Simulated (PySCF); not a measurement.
# Timings for C7H11OP: PBE and PBE0

C7H11OP (SMILES Cc1pcoc1C(C)C) has 20 atoms, and is taken here as neutral and with spin multiplicity 1. An NMR calculation at the PBE0/pcSseg-1 level (215 basis functions) took 55 s in PySCF, on 1 thread of an Arm Neoverse V1.

Neighbour distances: C–P 1.71 to 1.79 Å, C–O 1.34 to 1.35 Å, C–C 1.37 to 1.53 Å, C–H 1.09 to 1.10 Å. NMR calculations, computed with PySCF 2.14.0 (with in-house routines). Settings: pcSseg-1 (215 functions); density fitting. Each one ran with 1 thread of an Arm Neoverse V1.
- PBE: 65 s; mean C shielding 99.0 ppm, mean H shielding 28.86 ppm, HOMO–LUMO gap 4.04 eV
- PBE0 (also field gradients and fields on a grid): 55 s; mean C shielding 102.4 ppm, mean H shielding 28.93 ppm, HOMO–LUMO gap 5.86 eV

No cost ratio is given, since the runs differ in settings.

Times are wall-clock times, each measured once on a shared host, where other jobs can slow it. The results hold for the settings shown, and need not be converged.
